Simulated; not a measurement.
# Timings for AuGe6: PBE, RPA@PBE and more

AuGe6 has 7 atoms, and is taken here with a charge of +1 and with spin multiplicity 1. A run at the RPA@PBE/def2-SVP level (224 basis functions) took 18 s, on 4 threads of an Arm Neoverse V2, building on an earlier run. Every run below took under a minute.

Neighbour distances: Au–Ge 2.65 to 2.78 Å, Ge–Ge 2.50 to 2.89 Å. Single points, run with an electronic-structure code. Settings: no search from other starts; core potential; started from an earlier run. Each run used 4 threads of an Arm Neoverse V2.

| Method | Basis | Energy (hartree) | Correlation energy (hartree) | HOMO–LUMO gap (eV) | Wall time | Notes |
| --- | --- | --- | --- | --- | --- | --- |
| PBE-D4 | def2-SVP (224 functions) | −12594.32748 | – | 1.27 | 6.5 s |  |
| r²SCAN-D4 | def2-TZVP (328 functions) | −12597.70191 | – | 1.44 | 27 s |  |
| PBE0-D4 | def2-SVP (224 functions) | −12594.55816 | – | 2.66 | 16 s |  |
| MP2 | def2-SVP (224 functions) | −12586.98115 | −1.74463 | – | 19 s | 54 frozen orbitals |
| RPA@PBE | def2-SVP (224 functions) | −12587.42026 | −2.31504 | – | 18 s | 54 frozen orbitals |

No ratio to PBE-D4/def2-SVP is drawn for the higher levels, because of different settings or a start from an earlier run.

The RPA@PBE/def2-SVP run was launched with `dft run in.yaml --threads 4 --pin off --events-out ev --progress --plain --max-ram 4787MiB`.

Times are wall-clock times, each measured once on a shared host, where other jobs can slow it. The program was a development build of December 2026, and later builds may differ in speed. The results hold for the settings shown, and need not be converged.
